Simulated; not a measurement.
C5H10O: results and run times by method

C5H10O (SMILES CCC=C(C)O) has 16 atoms, and is taken here as neutral and with spin multiplicity 1. A run at the CCSD(T)/def2-SVP level (134 basis functions) took 1.7 min, on 2 threads of an AMD EPYC (Zen 3). Every run below took under five minutes.

Neighbour distances: C–O 1.36 Å, C–C 1.35 to 1.53 Å, O–H 0.97 Å, C–H 1.09 to 1.11 Å. Single points, computed with an electronic-structure code. Hardware for each run: 2 threads of an AMD EPYC (Zen 3).

Method   Basis                       Energy (hartree)  Correlation energy (hartree)  Wall time  Notes
MP2      def2-TZVPP (326 functions)  −271.20745        −1.09369                      43 s       6 frozen orbitals
CCSD(T)  def2-SVP (134 functions)    −270.79187        −0.98303                      1.7 min    6 frozen orbitals

No ratio is drawn from the two times, since the runs differ in settings.

Another geometry was used too. Neighbour distances: C–O 1.38 Å, C–C 1.33 to 1.53 Å, O–H 0.96 Å, C–H 1.08 to 1.09 Å. Single point, computed with an electronic-structure code. Settings: def2-SVP (134 functions); no search from other starts. r²SCAN-D4 took 10 s on 2 threads of an AMD EPYC (Zen 3). Result: energy −271.39203 hartree, HOMO–LUMO gap 5.51 eV.

The CCSD(T)/def2-SVP run was launched with:
    dft run input.yaml --threads 2 --pin off --max-ram 5220MiB --events-out events.jsonl --progress --plain --runs-dir runs

Each time is the wall time of a single run on a shared host, where other jobs can slow it. The times of the program are those of a development build of December 2026. Unless noted, its times include a search for a lower state from other starts. The results hold for the settings shown, and need not be converged.
